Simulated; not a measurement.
# How long does PBE-QIDH take for C2H5FN2O?

C2H5FN2O (SMILES N=C(F)NCO) has 11 atoms, and is taken here as neutral and with spin multiplicity 3, which need not be its ground state. A run at the PBE-QIDH/def2-mTZVPP level (159 basis functions) took 19 s, on 4 threads of an Arm Neoverse V2. Every run below took under a minute.

Neighbour distances include: C–F 1.34 Å, C–O 1.39 Å, C–N 1.26 to 1.45 Å, O–H 0.97 Å. Single points, computed with an electronic-structure code. Each one ran with 4 threads of an Arm Neoverse V2.
- SVWN5 (def2-TZVP, 216 functions; restricted open-shell): 32 s; energy −360.98663 hartree
- PBE-QIDH (def2-mTZVPP, 159 functions; 6 frozen orbitals; unrestricted; also forces): 19 s; energy −363.22144 hartree

No cost ratio is given, since the runs differ in settings.

The PBE-QIDH/def2-mTZVPP run was launched with `dft run in.yaml --threads 4 --pin off --events-out ev --progress --plain --max-ram 10444MiB`.

Times are wall-clock times, each measured once on a host shared with other jobs, which makes it rough. The program was a development build of December 2026, and later builds may differ in speed. Unless noted, its times include a search for a lower state from other starts. Results belong to these settings; their convergence is not shown here.
